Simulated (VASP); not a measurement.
# How long does SCAN take for TmIr?

The system is a crystal of composition TmIr. A run at the SCAN level (2 atoms, 6×6×6 k mesh) finished in 14 min in VASP, with 1 MPI rank on an Intel Xeon Platinum 8488C (Sapphire Rapids).

Cell: 2 atoms, space group Pm-3m, edges of 3.353 Å, angles of 90°, 18.85 Å³ per atom. Single points with bands on a path and populations, run with VASP 6.6.1. Settings: plane waves to 520 eV with PAW (Ir, Tm); a 6×6×6 k mesh; spin-polarised. Each one ran with 1 MPI rank on an Intel Xeon Platinum 8488C (Sapphire Rapids).
- PBE: 2.6 min; no gap, pressure 5.3 GPa, net moment 1.52 μB
- revPBE: 3.2 min; no gap, pressure 7.7 GPa, net moment 1.47 μB
- SCAN: 14 min; no gap, pressure −2.1 GPa, net moment 1.78 μB
- TPSS: 10 min; no gap, pressure 0.2 GPa, net moment 1.66 μB

No ratio to PBE is drawn for SCAN or TPSS, because of possibly different states.

The SCAN run was launched with `mpirun -np 1 vasp_std > vasp.out`.

Each time is the wall time of a single run on a host shared with other jobs, which makes it rough. Some runs may not have reached the lowest state. The results hold for the settings shown, and need not be converged.
